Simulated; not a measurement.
# Timings for ZnSi2N2H8: HF and r²SCAN

ZnSi2N2H8 has 13 atoms, and is taken here as neutral and with spin multiplicity 1. A run at the r²SCAN-D4/def2-SVP level (135 basis functions) needed 3.9 s, on 2 threads of an Arm Neoverse V2.

Neighbour distances include: Zn–Si 2.35 Å, Zn–N 1.91 to 2.37 Å, Si–N 1.71 Å, N–N 1.47 Å. Single points, run with an electronic-structure code. Each run used 2 threads of an Arm Neoverse V2.
- r²SCAN-D4 (def2-SVP, 135 functions; no search from other starts): 3.9 s; energy −2472.00506 hartree, HOMO–LUMO gap 3.92 eV
- HF (STO-3G, 54 functions): 1.5 s; energy −2440.58703 hartree

No cost ratio is given, since the runs differ in settings.

The r²SCAN-D4/def2-SVP run was launched with `dft run input.yaml --threads 2 --pin off --max-ram 6090MiB --events-out events.jsonl --progress --plain --runs-dir runs`.

Each time is the wall time of a single run on a shared host, where other jobs can slow it. The program was a development build of December 2026, and later builds may differ in speed. Unless noted, its times include a search for a lower state from other starts. The results hold for the settings shown, and need not be converged.
